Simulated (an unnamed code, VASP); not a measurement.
# The cost of calculations on ZrTiO4

The system is a crystal of composition ZrTiO4. A relaxation of cell and atoms at the r²SCAN+rVV10 level (6 atoms, 8×8×8 k mesh) needed 2.4 min in the unnamed code, on 2 threads of an Arm Neoverse V1.

Starting cell: 6 atoms, space group I4, edges of 4.325 Å, angles of 113.2°, 113.2° and 102.3°, 10.26 Å³ per atom. Relaxation of cell and atoms, run with the unnamed code. Settings: plane waves to 500 eV with PAW; an 8×8×8 k mesh; no spin polarisation. r²SCAN+rVV10 took 2.4 min on 2 threads of an Arm Neoverse V1. Result: relaxed volume 10.46 Å³/atom, gap 0.28 eV.

The cell is the same as at the start above. Single point with forces and stress, run with VASP 6.6.1. Settings: plane waves to 600 eV with PAW (O, Ti_sv, Zr_sv); a 6×6×6 k mesh; no spin polarisation; PBEsol with 1 MPI rank on an AMD EPYC (Zen 5). Result: no gap, pressure 0.4 GPa, largest force 0.103 eV/Å.

The r²SCAN+rVV10 run was launched with `dft run input.yaml --threads 2 --pin off --max-ram 2211MiB --backend cpu --events-out ev --progress --plain --runs-dir out`.

Each time is the wall time of a single run on a host shared with other jobs, which makes it rough. The unnamed code was a development build of December 2026, and later builds may differ in speed. Gaps are read on the k mesh, which can miss the band edges. Results belong to these settings; their convergence is not shown here.
